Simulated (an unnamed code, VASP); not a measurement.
# MgZn3S4: PBEsol and HSE06

The system is a periodic cell of composition MgZn3S4. A run at the HSE06 level (64 atoms, 1×1×1 shifted k mesh) finished in 44 s in the unnamed code, on one NVIDIA H100 GPU and 4 threads of an AMD EPYC 7R13 (Zen 3).

Cell: 64 atoms, space group P1, edges of 10.861 Å, angles of 90°, 20.02 Å³ per atom. Single point with forces, populations and analysis of states, computed with the unnamed code. Settings: plane waves to 420 eV with PAW; a 1×1×1 shifted k mesh; no spin polarisation; symmetry off. HSE06 took 44 s on one NVIDIA H100 GPU and 4 threads of an AMD EPYC 7R13 (Zen 3). Result: gap 4.53 eV, largest force 0.241 eV/Å.

The cell is the same as above. Single point with forces and stress, computed with VASP 6.6.1. Settings: plane waves to 520 eV with PAW (Mg, S, Zn); a 1×1×1 shifted k mesh; no spin polarisation; symmetry off. PBEsol result: gap 3.19 eV, pressure 0.1 GPa, largest force 0.033 eV/Å.

A busy host probably lengthened the run of PBEsol.

The HSE06 run was launched with `dft run in.yaml --threads 4 --pin off --max-ram 38950MiB --runs-dir r --events-out ev --progress --plain --backend cuda --devices 0, --max-vram 37GiB`.

Times are wall-clock times, each measured once on a shared host, where other jobs can slow it. Other jobs may have used the GPU too. The times of the unnamed code are those of a development build of December 2026. Gaps are read on the k mesh, which can miss the band edges. The results hold for the settings shown, and need not be converged.
